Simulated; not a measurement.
What HF and r²SCAN cost for GaAlGeH5F

GaAlGeH5F has 9 atoms, and is taken here as neutral and with spin multiplicity 1. A run at the r²SCAN-D4/def2-SVP level (121 basis functions) finished in 1.4 s, on 2 threads of an Intel Xeon 6975P-C (Granite Rapids). Every run below took under ten seconds.

Neighbour distances include: Ga–Ge 2.65 Å, Al–Ge 2.46 Å, Ga–Al 2.79 Å, Al–F 1.66 Å. No bond of normal length joins GaAlGeH3F, H and H, which come within 0.82 Å. Single points, computed with an electronic-structure code. Each one ran with 2 threads of an Intel Xeon 6975P-C (Granite Rapids).

Method     Basis                     Energy (hartree)  HOMO–LUMO gap (eV)  Wall time  Notes
r²SCAN-D4  def2-SVP (121 functions)  −4346.38847       2.40                1.4 s      no search from other starts
HF         STO-3G (55 functions)     −4292.39095       –                   1.3 s

No cost ratio is given, since the runs differ in settings.

The r²SCAN-D4/def2-SVP run was launched with:
    dft run input.yaml --threads 2 --pin off --max-ram 4350MiB --events-out events.jsonl --progress --plain --runs-dir runs

Each time is the wall time of a single run on a host shared with other jobs, which makes it rough. The program was a development build of December 2026, and later builds may differ in speed. Unless noted, its times include a search for a lower state from other starts. Results belong to these settings; their convergence is not shown here.
